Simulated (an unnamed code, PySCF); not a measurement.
# The cost of calculations on C8H8O

C8H8O (SMILES C=Cc1ccc(O)cc1) has 17 atoms, and is taken here as neutral and with spin multiplicity 1. A run at the RPA@PBE/def2-SVP level (166 basis functions) finished in 2.6 s in the unnamed code, on 8 threads of an Arm Neoverse V2.

Neighbour distances: C–O 1.36 Å, C–C 1.34 to 1.48 Å, O–H 0.96 Å, C–H 1.09 to 1.10 Å. Single points, computed with the unnamed code. Settings: def2-SVP (166 functions). Hardware for each run: 8 threads of an Arm Neoverse V2.

| Method | Energy (hartree) | Correlation energy (hartree) | Wall time | Notes |
| --- | --- | --- | --- | --- |
| PBE | −384.11177 | – | 1.1 s |  |
| SVWN5 | −381.21528 | – | 0.68 s |  |
| r²SCAN | −384.36685 | – | 2.2 s |  |
| HF | −382.16066 | – | 0.56 s |  |
| B3LYP | −384.59392 | – | 1.3 s |  |
| PBE0-D4 | −384.15869 | – | 1.3 s |  |
| ωB97M-V | −384.43070 | – | 5.1 s |  |
| B2PLYP | −384.17876 | – | 2.9 s | 9 frozen orbitals |
| MP2 | −383.38701 | −1.22633 | 1.5 s | 9 frozen orbitals |
| RPA@PBE | −384.01098 | −1.91624 | 2.6 s | 9 frozen orbitals |

On like hardware and at like settings, B2PLYP took about 2.6 times as long as PBE, MP2 about 1.4 times and RPA@PBE about 2.4 times.

Another geometry was used too. Neighbour distances: C–O 1.35 Å, C–C 1.33 to 1.46 Å, O–H 0.96 Å, C–H 1.08 to 1.09 Å. Single points, run with PySCF 2.14.0. Settings: def2-SVP (166 functions). Each one ran with 1 thread of an Intel Xeon at 2.5 GHz (Skylake/Cascade Lake).

| Method | Energy (hartree) | HOMO–LUMO gap (eV) | Dipole (D) | Notes |
| --- | --- | --- | --- | --- |
| PBE | −384.10870 | 3.53 | 1.52 |  |
| r²SCAN | −384.36546 | 3.82 | 1.49 |  |
| PBE0 | −384.14340 | 5.35 | 1.42 |  |
| B2PLYP | −384.17751 | – | – | 9 frozen orbitals |

No ratio to PBE is drawn for r²SCAN, PBE0 or B2PLYP, because of possibly different loads on the hosts.

The RPA@PBE run was launched with `dft run run.yaml --threads 8 --pin off --max-ram 17400MiB --events-out events.jsonl --progress --plain --runs-dir runs`.

Times are wall-clock times, each measured once on a host shared with other jobs, which makes it rough. The unnamed code was a development build of December 2026, and later builds may differ in speed. Unless noted, its times include a search for a lower state from other starts. Results belong to these settings; their convergence is not shown here.
